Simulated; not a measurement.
What PBE and HSE06 cost for P24

The system is a sheet of composition P24. A run at the HSE06 level (24 atoms, 8×6×1 k mesh) finished in 29 min, on 8 threads of an AMD EPYC 9R45 (Zen 5).

Cell: 24 atoms, edges of 3.314, 4.376 and 80.452 Å, angles of 90°. Single points with analysis of states, run with an electronic-structure code. Settings: no spin polarisation. Each run used 8 threads of an AMD EPYC 9R45 (Zen 5).

Method  Basis        k mesh  Gap (eV)  Wall time  Notes
PBE     PAW, 420 eV  12×9×1  none      13 s
r²SCAN  PAW, 500 eV  12×9×1  none      31 s       also fields on a grid
HSE06   PAW, 420 eV  8×6×1   0.27      29 min

No ratio to PBE is drawn for r²SCAN or HSE06, since the runs differ in settings.

Another structure of this composition, at the start: 24 atoms, edges of 3.314, 4.376 and 44.326 Å, angles of 90°. Relaxations of the atoms, run with an electronic-structure code. Further output: fields on a grid. Settings: no spin polarisation.

Method        Basis        k mesh  Gap (eV)  Wall time  Hardware
PBE-D3(BJ)    PAW, 420 eV  12×9×1  none      99 s       8 threads, AMD EPYC 9R45 (Zen 5)
r²SCAN+rVV10  PAW, 500 eV  10×8×1  0.04      12 min     8 threads, Intel Xeon Platinum 8259CL (Cascade Lake)

No ratio is drawn from the two times, since the runs differ in hardware and settings.

The HSE06 run was launched with:
    dft run input.yaml --threads 8 --pin off --max-ram 24576MiB --backend cpu --events-out ev --progress --plain --runs-dir out

Each time is the wall time of a single run on a host shared with other jobs, which makes it rough. The times of the program are those of a development build of December 2026. Gaps are read on the k mesh, which can miss the band edges. Results belong to these settings; their convergence is not shown here.
